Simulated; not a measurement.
# What PBE and RPA@PBE cost for Li6H7

Li6H7 has 13 atoms, and is taken here with a charge of −1 and with spin multiplicity 3, which need not be its ground state. A run at the RPA@PBE/def2-TZVPD level (165 basis functions) needed 6.0 s, on 4 threads of an Arm Neoverse V2, building on an earlier run. Every run below took under a minute.

Neighbour distances: Li–Li 2.47 to 3.20 Å, Li–H 1.71 to 1.97 Å. Single points, run with an electronic-structure code. Settings: unrestricted; no search from other starts. Each one ran with 4 threads of an Arm Neoverse V2.

| Method | Basis | Energy (hartree) | Correlation energy (hartree) | Wall time | Notes |
| --- | --- | --- | --- | --- | --- |
| BLYP-D4 | def2-TZVPD (165 functions) | −49.33841 | – | 3.4 s | started from an earlier run |
| PBE-D4 | def2-TZVPD (165 functions) | −49.20379 | – | 2.9 s | started from an earlier run |
| r²SCAN-D4 | def2-TZVPD (165 functions) | −49.31983 | – | 6.0 s | started from an earlier run |
| HF | STO-3G (37 functions) | −47.93009 | – | 0.15 s |  |
| PBE0-D4 | def2-TZVPD (165 functions) | −49.23587 | – | 3.6 s | started from an earlier run |
| r²SCAN0-D4 | def2-TZVPD (165 functions) | −49.31633 | – | 6.5 s | started from an earlier run |
| ωB97X-V | def2-TZVPD (165 functions) | −49.31694 | – | 16 s | started from an earlier run |
| PBE-QIDH | def2-TZVPD (165 functions) | −49.23333 | – | 5.5 s | no frozen orbitals; started from an earlier run |
| RPA@PBE | def2-TZVPD (165 functions) | −49.56427 | −0.83215 | 6.0 s | no frozen orbitals; started from an earlier run |

No ratio to PBE-D4/def2-TZVPD is drawn for the higher levels, because of a start from an earlier run. The highest filled level lies above zero in at least one run, where the extra charge is then held only by the finite basis.

The RPA@PBE/def2-TZVPD run was launched with `dft run in.yaml --threads 4 --pin off --events-out ev --progress --plain --max-ram 3916MiB`.

Times are wall-clock times, each measured once on a host shared with other jobs, which makes it rough. The program was a development build of December 2026, and later builds may differ in speed. The results hold for the settings shown, and need not be converged.
